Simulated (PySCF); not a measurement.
# C4H7N3Si at 2 levels of theory: results, times and hardware

C4H7N3Si (SMILES C=Cc1nncn1[SiH3]) has 15 atoms, and is taken here as neutral and with spin multiplicity 1. An NMR calculation at the PBE0/pcSseg-1 level (178 basis functions) took 23 s in PySCF, on 1 thread of an Intel Xeon 6985P-C. Every run below took under a minute.

Neighbour distances include: Si–N 1.75 Å, N–N 1.34 Å, C–N 1.29 to 1.38 Å, C–C 1.33 to 1.44 Å. NMR calculations, computed with PySCF 2.14.0 (with in-house routines). Settings: pcSseg-1 (178 functions); density fitting. Each run used 1 thread of an Intel Xeon 6985P-C.

| Method | Mean C shielding (ppm) | Mean H shielding (ppm) | HOMO–LUMO gap (eV) | Wall time | Notes |
| --- | --- | --- | --- | --- | --- |
| PBE | 43.2 | 25.38 | 3.85 | 14 s | continuum solvent, chloroform |
| PBE0 | 46.1 | 25.57 | 5.69 | 23 s | also field gradients and fields on a grid |

No cost ratio is given, since the runs differ in settings.

Times are wall-clock times, each measured once on a host shared with other jobs, which makes it rough. Results belong to these settings; their convergence is not shown here.
